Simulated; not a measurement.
How long does PBE0 take for C3H6Cd?

C3H6Cd has 10 atoms, and is taken here with a charge of −1 and with spin multiplicity 2. A run at the PBE0-D4/def2-TZVPD level (205 basis functions) needed 12 s, on 4 threads of an Arm Neoverse V1, building on an earlier run.

Neighbour distances: Cd–C 2.11 to 2.12 Å, C–C 1.35 Å, C–H 1.11 Å. Single points, computed with an electronic-structure code. Settings: def2-TZVPD (205 functions); unrestricted; no search from other starts; core potential; started from an earlier run. Hardware for each run: 4 threads of an Arm Neoverse V1.

Method     Energy (hartree)  Wall time
PBE-D4     −285.50314        8.5 s
r²SCAN-D4  −285.64128        18 s
PBE0-D4    −285.50248        12 s

No ratio to PBE-D4 is drawn for r²SCAN-D4 or PBE0-D4, because of a start from an earlier run. The highest filled level lies above zero in at least one run, where the extra charge is then held only by the finite basis.

The PBE0-D4 run was launched with:
    dft run in.yaml --threads 4 --pin off --events-out ev --progress --plain --max-ram 3916MiB

Each time is the wall time of a single run on a host shared with other jobs, which makes it rough. The times of the program are those of a development build of December 2026. Results belong to these settings; their convergence is not shown here.
